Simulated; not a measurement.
# Timings for C16H16Hf: PBE, PBE0 and more

C16H16Hf has 33 atoms, and is taken here with a charge of +1 and with spin multiplicity 2. A run at the PBE0-D4/def2-TZVP level (632 basis functions) finished in 23 s, on one NVIDIA H100 GPU and 2 threads of an AMD EPYC 7R13 (Zen 3).

Neighbour distances: Hf–C 2.21 to 2.57 Å, C–C 1.24 to 1.50 Å, C–H 1.08 to 1.11 Å. Single points, run with an electronic-structure code. Settings: def2-TZVP (632 functions); unrestricted; no search from other starts; density fitting; core potential. Hardware for each run: one NVIDIA H100 GPU and 2 threads of an AMD EPYC 7R13 (Zen 3).
- PBE-D4 (started from an earlier run): 16 s; energy −666.49659 hartree
- CAM-B3LYP-D4 (started from an earlier run): 15 s; energy −666.84977 hartree
- PBE0-D4: 23 s; energy −666.51396 hartree

No ratio to PBE-D4 is drawn for CAM-B3LYP-D4 or PBE0-D4, because of different settings or a start from an earlier run. A busy host probably lengthened the run of PBE-D4.

The PBE0-D4 run was launched with `dft run in.yaml --threads 2 --pin off --events-out ev --progress --plain --max-ram 32768MiB --backend cuda --devices 0, --max-vram 18GiB`.

Times are wall-clock times, each measured once on a shared host, where other jobs can slow it. Other jobs may have used the GPU too. The program was a development build of December 2026, and later builds may differ in speed. The results hold for the settings shown, and need not be converged.
